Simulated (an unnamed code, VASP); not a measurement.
# Timings for GaAs3: PBE and r²SCAN

The system is a crystal of composition GaAs3. A run at the r²SCAN level (8 atoms, 7×7×7 k mesh) needed 4.0 min in VASP, with 1 MPI rank on an AMD EPYC 9R14 (Zen 4).

Starting cell: 8 atoms, space group Pm-3n, edges of 5.836 Å, angles of 90°, 24.85 Å³ per atom. Relaxation of cell and atoms, run with the unnamed code. Settings: plane waves to 420 eV with PAW; a 3×3×3 k mesh; no spin polarisation; PBE. Result: relaxed volume 19.70 Å³/atom, no gap.

Another cell: 8 atoms, space group Pm-3n, edges of 5.256 Å, angles of 90°, 18.15 Å³ per atom. Single point with fields on a grid, computed with VASP 6.6.1. Settings: plane waves to 550 eV with PAW (As, Ga_d); a 7×7×7 k mesh; no spin polarisation. r²SCAN took 4.0 min with 1 MPI rank on an AMD EPYC 9R14 (Zen 4). Result: no gap, pressure 4.5 GPa.

The time of r²SCAN includes a first step with PBE, which took 63 s.

Each step of the r²SCAN run was launched with `mpirun -np 1 vasp_std > vasp.out`.

Each time is the wall time of a single run on a shared host, where other jobs can slow it. The results hold for the settings shown, and need not be converged.
